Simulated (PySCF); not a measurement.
# What BP86 and TPSSh cost for C2O4Yb

C2O4Yb has 7 atoms, and is taken here with a charge of +1 and with spin multiplicity 1. A run at the TPSSh level (117 basis functions) needed 7.8 s in PySCF, on 2 threads of an Intel Xeon 6975P-C (Granite Rapids), building on an earlier run.

Neighbour distances: Yb–O 1.97 Å, Yb–C 2.94 Å, C–O 1.19 to 1.40 Å, C–C 1.58 Å. Single points with forces, computed with PySCF 2.14.0. Settings: Yb lcecp-1-SVP with ECP59, O def2-SVP, C def2-SVP (117 functions); density fitting; 13 f electrons in the core, outside the multiplicity; started from an earlier run. Each one ran with 2 threads of an Intel Xeon 6975P-C (Granite Rapids).
- BP86: 6.2 s; energy −416.14503 hartree, HOMO–LUMO gap 2.07 eV
- revPBE: 6.3 s; energy −416.01456 hartree, HOMO–LUMO gap 1.83 eV
- TPSSh: 7.8 s; energy −416.07239 hartree, HOMO–LUMO gap 2.86 eV
- ωB97X: 7.2 s; energy −415.97346 hartree, HOMO–LUMO gap 8.24 eV

No ratio to BP86 is drawn for TPSSh or ωB97X, because of a start from an earlier run.

The TPSSh run was launched with `OMP_NUM_THREADS=2 python run.py`.

Times are wall-clock times, each measured once on a shared host, where other jobs can slow it. The results hold for the settings shown, and need not be converged.
